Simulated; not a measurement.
# The cost of calculations on Sn3As2

The system is a crystal of composition Sn3As2. A run at the r²SCAN level (10 atoms, 12×12×2 k mesh) needed 46 s, on 1 thread of an Intel Xeon 6975P-C (Granite Rapids). Every run below took under a minute.

Cell: 10 atoms, space group P6_3/mmc, edges of 4.139, 4.139 and 19.740 Å, angles of 90°, 90° and 120°, 29.29 Å³ per atom. Single points with forces and stress, computed with an electronic-structure code. Settings: no spin polarisation. Each run used 1 thread of an Intel Xeon 6975P-C (Granite Rapids).

| Method | Basis | k mesh | Gap (eV) | Pressure (GPa) | Largest force (eV/Å) | Wall time |
| --- | --- | --- | --- | --- | --- | --- |
| PBE | PAW, 420 eV | 6×6×1 | none | −0.2 | 0.140 | 5.1 s |
| r²SCAN | PAW, 500 eV | 12×12×2 | none | −1.3 | 0.160 | 46 s |

No cost ratio is given, since the runs differ in settings.

The r²SCAN run was launched with `dft run input.yaml --threads 1 --pin off --max-ram 2560MiB --backend cpu --events-out ev --progress --plain --runs-dir out`.

Times are wall-clock times, each measured once on a host shared with other jobs, which makes it rough. The times of the program are those of a development build of December 2026. The results hold for the settings shown, and need not be converged.
